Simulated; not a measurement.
How long does CCSD(T) take for C3H5FO?

C3H5FO (SMILES CC=C(O)F) has 10 atoms, and is taken here as neutral and with spin multiplicity 1. A run at the CCSD(T)/def2-TZVPP level (225 basis functions) finished in 27 s, on 4 threads of an Intel Xeon 6975P-C (Granite Rapids). Every run below took under a minute.

Neighbour distances include: C–F 1.34 Å, C–O 1.34 Å, C–C 1.32 to 1.49 Å, O–H 0.96 Å. Single points, computed with an electronic-structure code. Each one ran with 4 threads of an Intel Xeon 6975P-C (Granite Rapids).

Method        Basis                       Energy (hartree)  Correlation energy (hartree)  HOMO–LUMO gap (eV)  Dipole (D)  Wall time  Notes
LDA           def2-TZVPP (225 functions)  −290.23745        –                             5.41                –           0.60 s
revPBE-D4     def2-TZVPP (225 functions)  −292.42528        –                             5.33                –           0.85 s
B97M-V        def2-TZVPP (225 functions)  −292.44004        –                             5.91                –           2.8 s
r²SCAN-D4     def2-TZVPP (225 functions)  −292.34904        –                             6.06                0.86        1.6 s      also forces
CAM-B3LYP-D4  def2-TZVPP (225 functions)  −292.39047        –                             9.63                –           1.2 s
HSE06-D4      def2-TZVPP (225 functions)  −292.16970        –                             6.73                –           1.1 s
PBE0-D4       def2-TZVPP (225 functions)  −292.18421        –                             7.51                –           1.1 s
B2PLYP        def2-TZVPP (225 functions)  −292.28653        –                             –                   –           2.0 s      5 frozen orbitals
MP2           def2-QZVPP (435 functions)  −291.98307        −1.05441                      –                   –           8.5 s      5 frozen orbitals
RPA@PBE       def2-TZVPP (225 functions)  −292.39813        −1.53759                      –                   –           2.2 s      5 frozen orbitals
CCSD(T)       def2-TZVPP (225 functions)  −291.95915        −1.04365                      –                   –           27 s       5 frozen orbitals

At the same numerical settings on the same kind of machine, B2PLYP/def2-TZVPP took about 0.74 times as long as B97M-V/def2-TZVPP, RPA@PBE/def2-TZVPP about 0.80 times and CCSD(T)/def2-TZVPP about 9.6 times. A ratio under one can come from fewer iterations or a quieter host. No ratio to B97M-V/def2-TZVPP is drawn for MP2/def2-QZVPP, since the runs differ in settings.

The CCSD(T)/def2-TZVPP run was launched with:
    dft run in.yaml --threads 4 --pin off --events-out ev --progress --plain --max-ram 10444MiB

Times are wall-clock times, each measured once on a host shared with other jobs, which makes it rough. The times of the program are those of a development build of December 2026. Unless noted, its times include a search for a lower state from other starts. Results belong to these settings; their convergence is not shown here.
